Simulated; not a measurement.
# What r²SCAN and CCSD(T) cost for C6H7NSi

C6H7NSi (SMILES C#CC1=C[SiH](N)C=C1) has 15 atoms, and is taken here as neutral and with spin multiplicity 1. A run at the CCSD(T)/def2-SVP level (151 basis functions) needed 95 s, on 2 threads of an Intel Xeon at 2.5 GHz (Skylake/Cascade Lake).

Neighbour distances include: Si–N 1.74 Å, Si–C 1.88 to 1.89 Å, C–C 1.23 to 1.50 Å, Si–H 1.51 Å. Single points, run with an electronic-structure code. Each run used 2 threads of an Intel Xeon at 2.5 GHz (Skylake/Cascade Lake).

| Method | Basis | Energy (hartree) | Correlation energy (hartree) | Wall time | Notes |
| --- | --- | --- | --- | --- | --- |
| MP2 | def2-TZVPP (357 functions) | −575.97269 | −1.25687 | 48 s | 12 frozen orbitals |
| CCSD(T) | def2-SVP (151 functions) | −575.42252 | −1.13354 | 95 s | 12 frozen orbitals |

No ratio is drawn from the two times, since the runs differ in settings.

Another geometry was used too. Neighbour distances include: Si–N 1.73 Å, Si–C 1.89 Å, C–C 1.20 to 1.47 Å, Si–H 1.46 Å. Single point, computed with an electronic-structure code. Settings: def2-SVP (151 functions); no search from other starts. r²SCAN-D4 took 7.2 s on 2 threads of an Intel Xeon at 2.5 GHz (Skylake/Cascade Lake). Result: energy −576.51673 hartree, HOMO–LUMO gap 3.04 eV.

The CCSD(T)/def2-SVP run was launched with `dft run input.yaml --threads 2 --pin off --max-ram 5220MiB --events-out events.jsonl --progress --plain --runs-dir runs`.

Times are wall-clock times, each measured once on a host shared with other jobs, which makes it rough. The times of the program are those of a development build of December 2026. Unless noted, its times include a search for a lower state from other starts. The results hold for the settings shown, and need not be converged.
